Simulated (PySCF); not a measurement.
# How long does PBE0 take for C7H9NO?

C7H9NO (SMILES C=NCC1C=CC(=O)C1) has 18 atoms, and is taken here as neutral and with spin multiplicity 1. An NMR calculation at the PBE0/pcSseg-1 level (198 basis functions) took 34 s in PySCF, on 1 thread of an AMD EPYC 7B13 (Zen 3). Every run below took under a minute.

Neighbour distances: C–O 1.21 Å, C–N 1.25 to 1.43 Å, C–C 1.33 to 1.54 Å, C–H 1.08 to 1.10 Å. NMR calculation with field gradients and fields on a grid, run with PySCF 2.14.0 (with in-house routines). Settings: pcSseg-1 (198 functions); density fitting. PBE0 took 34 s on 1 thread of an AMD EPYC 7B13 (Zen 3). Result: mean C shielding 66.0 ppm, mean H shielding 26.87 ppm, HOMO–LUMO gap 5.70 eV.

The geometry is the same as above. Single point, run with PySCF 2.14.0 (with in-house routines). Settings: pcseg-1 (171 functions); density fitting; continuum solvent, chloroform. PBE took 9.7 s on 1 thread of an AMD EPYC 7B13 (Zen 3). Result: energy −401.52821 hartree, HOMO–LUMO gap 3.30 eV, dipole 3.93 D.

Times are wall-clock times, each measured once on a host shared with other jobs, which makes it rough. Results belong to these settings; their convergence is not shown here.
